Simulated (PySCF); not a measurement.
# Timings for LiHO2: HF, PBE0 and more

LiHO2 has 4 atoms, and is taken here as neutral and with spin multiplicity 1. A run at the PBE0-D3(BJ)/def2-QZVP level (179 basis functions) needed 2.2 s in PySCF, on 1 thread of an Arm Neoverse V2. Every run below took under ten seconds.

Neighbour distances: O–O 1.40 Å, Li–O 1.59 Å, O–H 0.96 Å. Single points, run with PySCF 2.14.0 (with in-house routines). Settings: density fitting. Hardware for each run: 1 thread of an Arm Neoverse V2.
- HF (ma-def2-TZVP, 94 functions): 0.22 s; energy −157.73377 hartree, HOMO–LUMO gap 9.01 eV, dipole 6.06 D
- B97-2 (ma-def2-TZVP, 94 functions): 0.87 s; energy −158.51019 hartree, HOMO–LUMO gap 3.57 eV, dipole 5.61 D
- CAM-B3LYP-D3(BJ) (ma-def2-TZVP, 94 functions): 1.0 s; energy −158.50999 hartree, HOMO–LUMO gap 5.82 eV, dipole 5.59 D
- PBE0-D3(BJ) (ma-def2-TZVP, 94 functions): 0.87 s; energy −158.38447 hartree, HOMO–LUMO gap 3.87 eV, dipole 5.58 D
- PBE0-D3(BJ) (def2-QZVP, 179 functions): 2.2 s; energy −158.39504 hartree, HOMO–LUMO gap 3.94 eV, dipole 5.44 D

No ratio to HF/ma-def2-TZVP is drawn for the higher levels, because of different settings or a very short run.

Times are wall-clock times, each measured once on a shared host, where other jobs can slow it. The results hold for the settings shown, and need not be converged.
